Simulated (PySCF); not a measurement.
How long does CCSD(T) take for C3F7?

C3F7 has 10 atoms, and is taken here as neutral and with spin multiplicity 2. A run at the CCSD(T)/def2-SVP level (140 basis functions) needed 15 min in PySCF, on 4 threads of an AMD EPYC 9R45 (Zen 5).

Neighbour distances: C–F 1.31 to 1.34 Å, C–C 1.51 to 1.55 Å. Single points, run with PySCF 2.14.0. Settings: unrestricted; density fitting. Hardware for each run: 4 threads of an AMD EPYC 9R45 (Zen 5).

Method     Basis                       Energy (hartree)  Correlation energy (hartree)  Dipole (D)  Wall time  Notes
PBE-D4     def2-TZVPP (310 functions)  −812.73611        –                             0.45        20 s
SVWN5      def2-TZVPP (310 functions)  −808.12012        –                             0.49        15 s
r²SCAN-D4  def2-TZVPP (310 functions)  −813.17909        –                             0.44        35 s
B3LYP-D4   def2-TZVPP (310 functions)  −813.51486        –                             0.47        19 s
PBE0-D4    def2-TZVPP (310 functions)  −812.73084        –                             0.46        4.2 min
ωB97M-V    def2-TZVPP (310 functions)  −813.32491        –                             0.47        72 s
B2PLYP     def2-TZVPP (310 functions)  −813.04803        –                             –           3.2 min    10 frozen orbitals
MP2        def2-TZVPP (310 functions)  −812.14081        −2.16267                      –           91 s       10 frozen orbitals
CCSD(T)    def2-SVP (140 functions)    −810.67125        −1.70133                      –           15 min     10 frozen orbitals

At the same numerical settings on the same kind of machine, ωB97M-V/def2-TZVPP took about 3.6 times as long as PBE-D4/def2-TZVPP, B2PLYP/def2-TZVPP about 9.6 times and MP2/def2-TZVPP about 4.5 times. No ratio to PBE-D4/def2-TZVPP is drawn for CCSD(T)/def2-SVP, since the runs differ in settings.

The CCSD(T)/def2-SVP run was launched with:
    python input.py

Each time is the wall time of a single run on a host shared with other jobs, which makes it rough. Results belong to these settings; their convergence is not shown here.
